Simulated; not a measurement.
# The cost of calculations on MgCo3

The system is a crystal of composition MgCo3. A relaxation of cell and atoms at the r²SCAN level (8 atoms, 12×12×10 k mesh) took 5.1 min, on 4 threads of an Intel Xeon 6975P-C (Granite Rapids).

Starting cell: 8 atoms, space group P6_3/mmc, edges of 5.215, 5.215 and 4.198 Å, angles of 90°, 90° and 120°, 12.36 Å³ per atom. Relaxations of cell and atoms, run with an electronic-structure code. Further output: populations. Settings: a 12×12×10 k mesh; spin-polarised.
- PBE (plane waves to 420 eV with PAW): 11 min on 1 thread of an Intel Xeon Platinum 8375C (Ice Lake); relaxed volume 12.42 Å³/atom, no gap, net moment 9.13 μB
- r²SCAN (plane waves to 500 eV with PAW): 5.1 min on 4 threads of an Intel Xeon 6975P-C (Granite Rapids); relaxed volume 12.42 Å³/atom, no gap, net moment 10.41 μB

No cost ratio is given, since the runs differ in hardware and settings.

The r²SCAN run was launched with `dft run input.yaml --threads 4 --pin off --max-ram 10240MiB --backend cpu --events-out ev --progress --plain --runs-dir out`.

Times are wall-clock times, each measured once on a shared host, where other jobs can slow it. The times of the program are those of a development build of December 2026. With spin, its times can include a search for a lower state. Some runs may not have reached the lowest state. The results hold for the settings shown, and need not be converged.
